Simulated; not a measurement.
How long does HSE06 take for WAl14O24?

The system is a supercell of composition WAl14O24. A run at the HSE06 level (39 atoms, 1×1×1 shifted k mesh) took 24 s, on 8 threads of an Intel Xeon Platinum 8259CL (Cascade Lake), building on an earlier run. Every run below took under a minute.

Cell: 39 atoms, edges of 5.181, 10.361 and 10.361 Å, angles of 55.3°, 8.98 Å³ per atom. Single points with forces, computed with an electronic-structure code. Settings: a 1×1×1 shifted k mesh; no spin polarisation. Each run used 8 threads of an Intel Xeon Platinum 8259CL (Cascade Lake).

Method  Basis                         Gap (eV)  Largest force (eV/Å)  Wall time  Notes
PBE     PAW (an earlier set), 550 eV  2.27      0.013                 3.9 s
r²SCAN  PAW (an earlier set), 500 eV  2.54      0.423                 5.5 s
HSE06   PAW (an earlier set), 420 eV  3.72      0.846                 24 s       started from an earlier run; also populations and analysis of states

No ratio to PBE is drawn for r²SCAN or HSE06, since the runs differ in settings.

The HSE06 run was launched with:
    dft run input.yaml --threads 8 --pin off --max-ram 19783MiB --backend cpu --events-out ev --progress --plain --runs-dir out

Each time is the wall time of a single run on a host shared with other jobs, which makes it rough. The program was a development build of December 2026, and later builds may differ in speed. Gaps lie between the cell's highest filled and lowest empty level on the k mesh. The 1×1×1 mesh is coarse, and a denser one would cost more. Results belong to these settings; their convergence is not shown here.
